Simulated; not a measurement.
# HfMo3Si4 at 2 levels of theory: results, times and hardware

The system is a crystal of composition HfMo3Si4. A run at the r²SCAN level (8 atoms, 6×6×6 k mesh) took 51 s, on 1 thread of an Intel Xeon Platinum 8488C (Sapphire Rapids).

Cell: 8 atoms, space group R3, edges of 4.967 Å, angles of 89.1°, 15.31 Å³ per atom. Single points with forces and stress, run with an electronic-structure code. Settings: a 6×6×6 k mesh; no spin polarisation. Hardware for each run: 1 thread of an Intel Xeon Platinum 8488C (Sapphire Rapids).
- PBE (plane waves to 420 eV with PAW): 18 s; no gap, pressure 0.1 GPa, largest force 0.015 eV/Å
- r²SCAN (plane waves to 500 eV with PAW): 51 s; no gap, pressure −2.4 GPa, largest force 0.141 eV/Å

No cost ratio is given, since the runs differ in settings.

The r²SCAN run was launched with `dft run input.yaml --threads 1 --pin off --max-ram 2560MiB --backend cpu --events-out ev --progress --plain --runs-dir out`.

Each time is the wall time of a single run on a host shared with other jobs, which makes it rough. The program was a development build of December 2026, and later builds may differ in speed. Results belong to these settings; their convergence is not shown here.
